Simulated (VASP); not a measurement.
# HfPtSe2S2: results and run times by method

The system is an interface cell of composition HfPtSe2S2. A run at the HSE06 level (6 atoms, 6×6×1 k mesh) took 70 min in VASP, with 1 MPI rank on an AMD EPYC (Zen 5).

Cell: 6 atoms, edges of 3.662, 3.662 and 23.700 Å, angles of 90°, 90° and 120°. Single points with forces and stress, run with VASP 6.6.1. Settings: plane waves to 400 eV with PAW (Hf_pv, Pt, S, Se); no spin polarisation.

| Method | k mesh | Gap (eV) | Largest force (eV/Å) | Wall time | Hardware | Notes |
| --- | --- | --- | --- | --- | --- | --- |
| PBE-D3(BJ) | 12×12×1 | 0.55 | 0.065 | 2.8 min | 1 MPI rank, Intel Xeon | also fields on a grid |
| HSE06 | 6×6×1 | 1.15 | 0.523 | 70 min | 1 MPI rank, AMD EPYC (Zen 5) |  |

No cost ratio is given, since the runs differ in hardware and settings. The time of HSE06 includes a first step with PBE, which took 54 s.

Each step of the HSE06 run was launched with `mpirun -np 1 vasp_std > vasp.out`.

Times are wall-clock times, each measured once on a shared host, where other jobs can slow it. Gaps lie between the cell's highest filled and lowest empty level on the k mesh. The results hold for the settings shown, and need not be converged.
